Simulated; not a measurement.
# GdNiAl2: results and run times by method

The system is a periodic cell of composition GdNiAl2. A run at the r²SCAN level (24 atoms, 3×3×3 k mesh) took 2.6 min, on 8 threads of an Arm Neoverse V1. Every run below took under five minutes.

Cell: 24 atoms, edges of 7.892, 7.910 and 7.957 Å, angles of 67.1°, 67.1° and 79.8°, 17.55 Å³ per atom. Single point with forces, stress and populations, computed with an electronic-structure code. Settings: plane waves to 420 eV with PAW; a 4×4×4 k mesh; spin-polarised. PBEsol took 1.8 min on 8 threads of an Arm Neoverse V1. Result: no gap, pressure 0.0 GPa, largest force 0.017 eV/Å, net moment 43.64 μB.

Another cell: 24 atoms, edges of 7.973, 7.978 and 7.991 Å, angles of 81°, 67.3° and 67.3°, 18.02 Å³ per atom. Single point with forces, stress, populations and fields on a grid, computed with an electronic-structure code. Settings: plane waves to 500 eV with PAW; a 3×3×3 k mesh; spin-polarised. r²SCAN took 2.6 min on 8 threads of an Arm Neoverse V1. Result: no gap, pressure 0.1 GPa, largest force 0.041 eV/Å, net moment 43.75 μB.

The r²SCAN run was launched with `dft run input.yaml --threads 8 --pin off --max-ram 14336MiB --backend cpu --events-out ev --progress --plain --runs-dir out`.

Times are wall-clock times, each measured once on a host shared with other jobs, which makes it rough. The program was a development build of December 2026, and later builds may differ in speed. Some runs may not have reached the lowest state. Results belong to these settings; their convergence is not shown here.
